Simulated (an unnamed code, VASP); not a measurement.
The cost of calculations on TiGe2Se4

The system is a crystal of composition TiGe2Se4. A relaxation of cell and atoms at the r²SCAN+rVV10 level (7 atoms, 4×4×6 k mesh) needed 92 min in VASP, with 1 MPI rank on an AMD EPYC (Zen 5).

Starting cell: 7 atoms, space group P-42m, edges of 6.224, 6.224 and 4.974 Å, angles of 90°, 27.52 Å³ per atom. Relaxation of cell and atoms, computed with VASP 6.6.1. Settings: plane waves to 550 eV with PAW (Ge_d, Se, Ti_sv); a 4×4×6 k mesh; no spin polarisation. r²SCAN+rVV10 took 92 min with 1 MPI rank on an AMD EPYC (Zen 5). Result: relaxed volume 27.97 Å³/atom, no gap.

The time of r²SCAN+rVV10 includes a first relaxation with PBE, which took 34 min.

Starting cell: 7 atoms, space group P-42m, edges of 5.501, 5.501 and 5.675 Å, angles of 90°, 24.53 Å³ per atom. Relaxation of cell and atoms, run with the unnamed code. Further output: fields on a grid. Settings: plane waves to 420 eV with PAW; a 4×4×4 k mesh; no spin polarisation; PBEsol. Result: relaxed volume 27.52 Å³/atom, no gap.

Each step of the r²SCAN+rVV10 run was launched with:
    mpirun -np 1 vasp_std > vasp.out

Each time is the wall time of a single run on a shared host, where other jobs can slow it. The unnamed code was a development build of December 2026. Results belong to these settings; their convergence is not shown here.
